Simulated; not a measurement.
C10H16O3Ti at 3 levels of theory: results, times and hardware

C10H16O3Ti has 30 atoms, and is taken here as neutral and with spin multiplicity 3, which need not be its ground state. A run at the PBE0-D4/def2-SVP level (293 basis functions) needed 62 s, on 4 threads of an Arm Neoverse V1. Every run below took under five minutes.

Neighbour distances include: Ti–O 1.79 Å, Ti–C 2.12 to 2.87 Å, C–O 1.39 to 1.40 Å, C–C 1.40 to 1.48 Å. Single points, run with an electronic-structure code. Settings: def2-SVP (293 functions); unrestricted; no search from other starts. Hardware for each run: 4 threads of an Arm Neoverse V1.

Method     Energy (hartree)  Wall time  Notes
PBE-D4     −1464.37586       24 s       started from an earlier run
r²SCAN-D4  −1464.95284       55 s       started from an earlier run
PBE0-D4    −1464.41862       62 s

No ratio to PBE-D4 is drawn for r²SCAN-D4 or PBE0-D4, because of different settings or a start from an earlier run.

The PBE0-D4 run was launched with:
    dft run in.yaml --threads 4 --pin off --events-out ev --progress --plain --max-ram 6963MiB

Each time is the wall time of a single run on a shared host, where other jobs can slow it. The program was a development build of December 2026, and later builds may differ in speed. Results belong to these settings; their convergence is not shown here.
